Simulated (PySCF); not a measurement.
The cost of calculations on CH6As

CH6As has 8 atoms, and is taken here as neutral and with spin multiplicity 2. A run at the CCSD(T)/def2-TZVP level (115 basis functions) needed 4.5 min in PySCF, on 4 threads of an Arm Neoverse V2. Every run below took under five minutes.

Neighbour distances: As–H 1.52 to 1.57 Å, C–H 1.08 Å. No bond of normal length joins AsH3 and CH3, which come within 1.89 Å. Single points, computed with PySCF 2.14.0. Settings: unrestricted; density fitting. Hardware for each run: 4 threads of an Arm Neoverse V2.

Method   Basis                       Energy (hartree)  Correlation energy (hartree)  Wall time  Notes
B2PLYP   def2-TZVPP (163 functions)  −2277.09226       –                             71 s       10 frozen orbitals
MP2      def2-TZVPP (163 functions)  −2275.94979       −0.45434                      23 s       10 frozen orbitals
CCSD(T)  def2-TZVP (115 functions)   −2275.98473       −0.49088                      4.5 min    10 frozen orbitals

With matching settings and hardware, MP2/def2-TZVPP took about 0.32 times as long as B2PLYP/def2-TZVPP. A ratio under one can come from fewer iterations or a quieter host. No ratio to B2PLYP/def2-TZVPP is drawn for CCSD(T)/def2-TZVP, since the runs differ in settings.

Neighbour distances: As–H 1.52 to 1.57 Å, C–H 1.08 Å. No bond of normal length joins AsH3 and CH3, which come within 1.89 Å. The geometry comes from a search for a transition state. Single points, run with PySCF 2.14.0. Settings: def2-TZVPP (163 functions); unrestricted; density fitting. Hardware for each run: 2 threads of an Intel Xeon Platinum 8259CL (Cascade Lake).

Method     Energy (hartree)  Dipole (D)  Wall time
PBE-D4     −2277.11224       0.65        14 s
r²SCAN-D4  −2277.47946       0.86        26 s
PBE0-D4    −2277.18751       0.81        1.8 min

With matching settings and hardware, r²SCAN-D4 took about 1.8 times as long as PBE-D4, and PBE0-D4 about 7.6 times.

The CCSD(T)/def2-TZVP run was launched with:
    python input.py

Times are wall-clock times, each measured once on a host shared with other jobs, which makes it rough. Results belong to these settings; their convergence is not shown here.
